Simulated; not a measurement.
# TiIr2Ga: results and run times by method

The system is a crystal of composition TiIr2Ga. A relaxation of cell and atoms at the r²SCAN level (4 atoms, 14×14×14 k mesh) finished in 6.4 min, on 1 thread of an Arm Neoverse V2.

Starting cell: 4 atoms, space group Fm-3m, edges of 4.368 Å, angles of 60°, 14.73 Å³ per atom. Relaxations of cell and atoms, computed with an electronic-structure code. Further output: populations. Settings: a 14×14×14 k mesh; spin-polarised.
- PBE (plane waves to 420 eV with PAW): 2.4 min on 1 thread of an Arm Neoverse V1; relaxed volume 14.72 Å³/atom, no gap, net moment 0.28 μB
- r²SCAN (plane waves to 500 eV with PAW): 6.4 min on 1 thread of an Arm Neoverse V2; relaxed volume 14.43 Å³/atom, no gap, net moment 1.00 μB

No cost ratio is given, since the runs differ in hardware and settings.

The r²SCAN run was launched with `dft run input.yaml --threads 1 --pin off --max-ram 2560MiB --backend cpu --events-out ev --progress --plain --runs-dir out`.

Times are wall-clock times, each measured once on a shared host, where other jobs can slow it. The program was a development build of December 2026, and later builds may differ in speed. With spin, its times can include a search for a lower state. Some runs may not have reached the lowest state. Results belong to these settings; their convergence is not shown here.
